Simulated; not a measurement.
# How long does r²SCAN take for ScPS4?

The system is a periodic cell of composition ScPS4. A relaxation of cell and atoms at the r²SCAN+rVV10 level (12 atoms, 4×4×4 k mesh) took 2.9 min, on 4 threads of an Arm Neoverse V2. Every run below took under five minutes.

Starting cell: 12 atoms, space group P-1, edges of 6.167, 6.418 and 6.870 Å, angles of 86.2°, 88° and 81°, 22.33 Å³ per atom. Relaxation of cell and atoms, computed with an electronic-structure code. Further output: fields on a grid. Settings: plane waves to 500 eV with PAW; a 4×4×4 k mesh; no spin polarisation. r²SCAN+rVV10 took 2.9 min on 4 threads of an Arm Neoverse V2. Result: relaxed volume 21.96 Å³/atom, gap 2.09 eV.

Starting cell: 12 atoms, space group P-1, edges of 6.247, 6.532 and 6.947 Å, angles of 86.4°, 88.4° and 81.2°, 23.30 Å³ per atom. Relaxation of cell and atoms, computed with an electronic-structure code. Settings: plane waves to 420 eV with PAW; a 4×4×4 k mesh; no spin polarisation. PBE took 4.6 min on 1 thread of an Arm Neoverse V1. Result: relaxed volume 25.51 Å³/atom, gap 1.88 eV.

The r²SCAN+rVV10 run was launched with `dft run input.yaml --threads 4 --pin off --max-ram 4608MiB --backend cpu --events-out ev --progress --plain --runs-dir out`.

Times are wall-clock times, each measured once on a shared host, where other jobs can slow it. The program was a development build of December 2026, and later builds may differ in speed. Gaps are read on the k mesh, which can miss the band edges. Results belong to these settings; their convergence is not shown here.
